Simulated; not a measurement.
# CH4CdO2: results and run times by method

CH4CdO2 has 8 atoms, and is taken here with a charge of −1 and with spin multiplicity 2. A run at the PBE0/def2-TZVPD level (193 basis functions) finished in 4.2 s, on 2 threads of an Arm Neoverse V2. Every run below took under ten seconds.

Neighbour distances: Cd–O 1.96 Å, C–O 1.39 Å, O–H 0.96 Å, C–H 1.11 Å. Single point, computed with an electronic-structure code. Settings: def2-TZVPD (193 functions); unrestricted; no search from other starts; core potential. PBE0 took 4.2 s on 2 threads of an Arm Neoverse V2. Result: energy −358.57793 hartree.

Another geometry was used too. Neighbour distances: Cd–O 1.96 Å, C–O 1.40 Å, O–H 0.96 Å, C–H 1.10 Å. Single point with forces, run with an electronic-structure code. Settings: def2-mTZVPP (120 functions); unrestricted; core potential. B97M-V took 9.0 s on 4 threads of an Arm Neoverse V2. Result: energy −358.72505 hartree.

The PBE0/def2-TZVPD run was launched with `dft run input.yaml --threads 2 --pin off --max-ram 5220MiB --events-out events.jsonl --progress --plain --runs-dir runs`.

Times are wall-clock times, each measured once on a shared host, where other jobs can slow it. The times of the program are those of a development build of December 2026. Unless noted, its times include a search for a lower state from other starts. The results hold for the settings shown, and need not be converged.
